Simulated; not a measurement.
Ge8S8: results and run times by method

The system is a slab of composition Ge8S8. A run at the HSE06 level (16 atoms, 4×2×1 k mesh) finished in 8.2 min, on 4 threads of an Intel Xeon at 2.6 GHz (Ice Lake). Every run below took under ten minutes.

Starting cell: 16 atoms, edges of 3.679, 4.345 and 57.167 Å, angles of 90°. Relaxations of the atoms and part of the cell, computed with an electronic-structure code. Settings: a 10×8×1 k mesh; no spin polarisation. Each run used 8 threads of an AMD EPYC 9R45 (Zen 5).

Method         Basis                         Gap (eV)  Wall time
LDA            PAW (an earlier set), 420 eV  0.97      2.7 min
PBE            PAW (an earlier set), 420 eV  1.37      3.7 min
r²SCAN-D3(BJ)  PAW (an earlier set), 500 eV  1.50      4.6 min

No ratio to PBE is drawn for r²SCAN-D3(BJ), since the runs differ in settings.

Another structure of this composition: 16 atoms, edges of 4.154, 10.342 and 21.665 Å, angles of 90°. Single point, computed with an electronic-structure code. Settings: plane waves to 420 eV with PAW (an earlier set); a 4×2×1 k mesh; no spin polarisation. HSE06 took 8.2 min on 4 threads of an Intel Xeon at 2.6 GHz (Ice Lake). Result: gap 1.55 eV.

The HSE06 run was launched with:
    dft run input.yaml --threads 4 --pin off --max-ram 6144MiB --backend cpu --events-out ev --progress --plain --runs-dir out

Each time is the wall time of a single run on a shared host, where other jobs can slow it. The times of the program are those of a development build of December 2026. Gaps lie between the cell's highest filled and lowest empty level on the k mesh. The results hold for the settings shown, and need not be converged.
